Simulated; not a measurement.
# The cost of calculations on C3H7NSeSi2

C3H7NSeSi2 (SMILES C=C[SiH2][Se][SiH2]C#N) has 14 atoms, and is taken here as neutral and with spin multiplicity 1. A run at the CCSD(T)/def2-SVP level (159 basis functions) needed 44 s, on 4 threads of an Arm Neoverse V1. Every run below took under a minute.

Neighbour distances include: Si–Se 2.29 to 2.32 Å, Si–C 1.86 to 1.88 Å, C–N 1.17 Å, C–C 1.35 Å. Single points, computed with an electronic-structure code. Hardware for each run: 4 threads of an Arm Neoverse V1.

| Method | Basis | Energy (hartree) | Correlation energy (hartree) | Wall time | Notes |
| --- | --- | --- | --- | --- | --- |
| MP2 | def2-TZVPP (354 functions) | −3151.13493 | −1.17758 | 15 s | 23 frozen orbitals |
| CCSD(T) | def2-SVP (159 functions) | −3150.32929 | −1.07201 | 44 s | 23 frozen orbitals |

No ratio is drawn from the two times, since the runs differ in settings.

Another geometry was used too. Neighbour distances include: Si–Se 2.27 to 2.32 Å, Si–C 1.87 to 1.88 Å, C–N 1.15 Å, C–C 1.32 Å. Single point, run with an electronic-structure code. Settings: def2-SVP (159 functions); no search from other starts. r²SCAN-D4 took 2.5 s on 4 threads of an Arm Neoverse V1. Result: energy −3153.07054 hartree.

The CCSD(T)/def2-SVP run was launched with `dft run input.yaml --threads 4 --pin off --max-ram 7830MiB --events-out events.jsonl --progress --plain --runs-dir runs`.

Times are wall-clock times, each measured once on a host shared with other jobs, which makes it rough. The program was a development build of December 2026, and later builds may differ in speed. Unless noted, its times include a search for a lower state from other starts. Results belong to these settings; their convergence is not shown here.
